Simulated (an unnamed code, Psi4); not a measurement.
# MoSF4: results and run times by method

MoSF4 (SMILES [F][Mo]([F])([F])([F])=[S]) has 6 atoms, and is taken here as neutral and with spin multiplicity 1. A run at the CCSD(T)/def2-TZVPP level (222 basis functions) needed 29 s in the unnamed code, on 4 threads of an Arm Neoverse V2.

Neighbour distances: Mo–S 2.06 Å, Mo–F 1.83 Å. Single points, computed with the unnamed code. Settings: core potential. Each one ran with 4 threads of an Arm Neoverse V2.

| Method | Basis | Energy (hartree) | Correlation energy (hartree) | HOMO–LUMO gap (eV) | Dipole (D) | Wall time | Notes |
| --- | --- | --- | --- | --- | --- | --- | --- |
| LDA | def2-TZVPP (222 functions) | −862.22809 | – | 3.07 | – | 0.95 s |  |
| revPBE-D4 | def2-TZVPP (222 functions) | −866.07875 | – | 3.13 | – | 1.6 s |  |
| B97M-V | def2-TZVPP (222 functions) | −865.96401 | – | 3.47 | – | 6.5 s |  |
| r²SCAN-D4 | def2-TZVPP (222 functions) | −866.06849 | – | 3.42 | 1.27 | 4.4 s | also forces |
| HSE06-D4 | def2-TZVPP (222 functions) | −865.63280 | – | 4.44 | – | 2.7 s |  |
| PBE0-D4 | def2-TZVPP (222 functions) | −865.65617 | – | 5.23 | – | 2.3 s |  |
| ωB97X-V | def2-TZVPP (222 functions) | −865.92983 | – | 9.77 | – | 6.5 s |  |
| PBE-QIDH | def2-TZVPP (222 functions) | −865.45215 | – | – | – | 5.5 s | 9 frozen orbitals |
| MP2 | def2-QZVPP (379 functions) | −865.11403 | −1.95138 | – | – | 13 s | 9 frozen orbitals |
| RPA@PBE | def2-TZVPP (222 functions) | −865.57674 | −2.57560 | – | – | 4.6 s | 9 frozen orbitals |
| CCSD(T) | def2-TZVPP (222 functions) | −864.93901 | −1.81242 | – | – | 29 s | 9 frozen orbitals |

With matching settings and hardware, PBE-QIDH/def2-TZVPP took about 3.3 times as long as revPBE-D4/def2-TZVPP, RPA@PBE/def2-TZVPP about 2.8 times and CCSD(T)/def2-TZVPP about 18 times. No ratio to revPBE-D4/def2-TZVPP is drawn for r²SCAN-D4/def2-TZVPP or MP2/def2-QZVPP, since the runs differ in settings.

Neighbour distances: Mo–S 2.06 Å, Mo–F 1.83 Å. Single points, run with Psi4 1.11. Settings: density fitting; core potential. Each run used 2 threads of an Intel Xeon 6975P-C (Granite Rapids).

| Method | Basis | Energy (hartree) | Correlation energy (hartree) | HOMO–LUMO gap (eV) | Dipole (D) | Notes |
| --- | --- | --- | --- | --- | --- | --- |
| PBE-D4 | def2-TZVPP (222 functions) | −865.71602 | – | 3.11 | 1.17 |  |
| r²SCAN-D4 | def2-TZVPP (222 functions) | −866.06858 | – | 3.41 | 1.27 |  |
| B3LYP-D4 | def2-TZVPP (222 functions) | −866.23745 | – | 4.74 | 1.62 |  |
| MP2 | def2-QZVPP (379 functions) | −865.11353 | −1.95102 | – | – | 9 frozen orbitals; density fitting for correlation |

No ratio to PBE-D4/def2-TZVPP is drawn for r²SCAN-D4/def2-TZVPP, B3LYP-D4/def2-TZVPP or MP2/def2-QZVPP, since the runs differ in settings.

Another geometry was used too. Neighbour distances: Mo–S 2.09 Å, Mo–F 1.84 Å. Single points, computed with the unnamed code. Settings: def2-TZVP (201 functions); no search from other starts; core potential; started from an earlier run.

| Method | Energy (hartree) | Correlation energy (hartree) | HOMO–LUMO gap (eV) | Wall time | Hardware | Notes |
| --- | --- | --- | --- | --- | --- | --- |
| PBE-D4 | −865.70773 | – | 2.97 | 2.6 s | 2 threads, AMD EPYC 7R13 (Zen 3) |  |
| CCSD(T) | −864.83861 | −1.73022 | – | 4.0 s | 1 × NVIDIA H100 + 2 threads, AMD EPYC 7R13 (Zen 3) | 9 frozen orbitals |

No ratio is drawn from the two times, since the runs differ in hardware. A busy host probably lengthened the run of CCSD(T).

The CCSD(T)/def2-TZVPP run was launched with `dft run in.yaml --threads 4 --pin off --events-out ev --progress --plain --max-ram 10444MiB`.

Each time is the wall time of a single run on a shared host, where other jobs can slow it. Other jobs may have used the GPU too. The unnamed code was a development build of December 2026, and later builds may differ in speed. Unless noted, its times include a search for a lower state from other starts. Results belong to these settings; their convergence is not shown here.
